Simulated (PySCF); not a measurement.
# C8H10 at 2 levels of theory: results, times and hardware

C8H10 (SMILES CC=CC#CC=CC) has 18 atoms, and is taken here as neutral and with spin multiplicity 1. An NMR calculation at the BHandHLYP/pcSseg-1 level (186 basis functions) finished in 52 s in PySCF, on 1 thread of an Intel Xeon at 2.5 GHz.

Neighbour distances: C–C 1.22 to 1.49 Å, C–H 1.10 Å. NMR calculations, run with PySCF 2.14.0 (with in-house routines). Settings: pcSseg-1 (186 functions); density fitting. Each run used 1 thread of an Intel Xeon at 2.5 GHz.
- BHandHLYP: 52 s; mean C shielding 87.7 ppm, mean H shielding 27.87 ppm, HOMO–LUMO gap 6.71 eV
- ωB97X-D (continuum solvent, chloroform): 70 s; mean C shielding 88.2 ppm, mean H shielding 27.67 ppm, HOMO–LUMO gap 8.27 eV

No ratio is drawn from the two times, since the runs differ in settings.

Each time is the wall time of a single run on a shared host, where other jobs can slow it. The results hold for the settings shown, and need not be converged.
